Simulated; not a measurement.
The cost of calculations on SnSiH5O2F

SnSiH5O2F (SMILES O[SiH](F)[O][SnH3]) has 10 atoms, and is taken here as neutral and with spin multiplicity 1. A run at the CCSD(T)/def2-TZVPP level (255 basis functions) finished in 83 s, on 4 threads of an Intel Xeon 6975P-C (Granite Rapids).

Neighbour distances include: Sn–O 1.98 Å, Si–F 1.60 Å, Si–O 1.60 to 1.64 Å, Sn–H 1.70 Å. Single points, run with an electronic-structure code. Settings: core potential. Each run used 4 threads of an Intel Xeon 6975P-C (Granite Rapids).

Method     Basis                       Energy (hartree)  Correlation energy (hartree)  HOMO–LUMO gap (eV)  Dipole (D)  Wall time  Notes
LDA        def2-TZVPP (255 functions)  −754.15468        –                             5.85                –           1.1 s
BLYP-D4    def2-TZVPP (255 functions)  −757.31071        –                             5.94                –           1.7 s
B97M-V     def2-TZVPP (255 functions)  −757.24322        –                             6.57                –           4.8 s
r²SCAN-D4  def2-TZVPP (255 functions)  −757.33496        –                             6.70                1.97        2.9 s      also forces
BHLYP-D4   def2-TZVPP (255 functions)  −757.22759        –                             10.32               –           2.7 s
HSE06-D4   def2-TZVPP (255 functions)  −756.99919        –                             7.48                –           2.9 s
PBE0-D4    def2-TZVPP (255 functions)  −757.01892        –                             8.24                –           2.5 s
B2PLYP     def2-TZVPP (255 functions)  −756.91576        –                             –                   –           4.4 s      12 frozen orbitals
MP2        def2-QZVPP (473 functions)  −756.16135        −1.46003                      –                   –           15 s       12 frozen orbitals
RPA@PBE    def2-TZVPP (255 functions)  −756.39141        −1.79387                      –                   –           4.4 s      12 frozen orbitals
CCSD(T)    def2-TZVPP (255 functions)  −755.90629        −1.22976                      –                   –           83 s       12 frozen orbitals

At the same numerical settings on the same kind of machine, B2PLYP/def2-TZVPP took about 3.8 times as long as LDA/def2-TZVPP, RPA@PBE/def2-TZVPP about 3.8 times and CCSD(T)/def2-TZVPP about 72 times. No ratio to LDA/def2-TZVPP is drawn for r²SCAN-D4/def2-TZVPP or MP2/def2-QZVPP, since the runs differ in settings.

The CCSD(T)/def2-TZVPP run was launched with:
    dft run in.yaml --threads 4 --pin off --events-out ev --progress --plain --max-ram 10444MiB

Each time is the wall time of a single run on a shared host, where other jobs can slow it. The program was a development build of December 2026, and later builds may differ in speed. Unless noted, its times include a search for a lower state from other starts. Results belong to these settings; their convergence is not shown here.
